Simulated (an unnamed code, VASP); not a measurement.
# The cost of calculations on BaCdCl4

The system is a crystal of composition BaCdCl4. A run at the r²SCAN level (6 atoms, 6×6×4 k mesh) finished in 29 s in the unnamed code, on 1 thread of an Arm Neoverse V2.

Starting cell: 6 atoms, space group C2/m, edges of 6.560, 6.560 and 8.776 Å, angles of 128.3°, 128.3° and 36.4°, 28.32 Å³ per atom. Relaxation of cell and atoms, computed with VASP 6.6.1. Settings: plane waves to 500 eV with PAW (Ba_sv, Cd, Cl); a 6×6×4 k mesh; no spin polarisation; PBE. Result: relaxed volume 28.58 Å³/atom, gap 3.30 eV.

Another cell: 6 atoms, space group C2/m, edges of 6.568, 6.568 and 8.812 Å, angles of 128.4°, 128.4° and 36.3°, 28.41 Å³ per atom. Single point with forces and stress, computed with the unnamed code. Settings: plane waves to 500 eV with PAW; a 6×6×4 k mesh; no spin polarisation. r²SCAN took 29 s on 1 thread of an Arm Neoverse V2. Result: gap 3.98 eV, pressure −1.1 GPa, largest force 0.125 eV/Å.

The r²SCAN run was launched with `dft run input.yaml --threads 1 --pin off --max-ram 2560MiB --backend cpu --events-out ev --progress --plain --runs-dir out`.

Each time is the wall time of a single run on a shared host, where other jobs can slow it. The unnamed code was a development build of December 2026, and later builds may differ in speed. Gaps are read on the k mesh, which can miss the band edges. The results hold for the settings shown, and need not be converged.
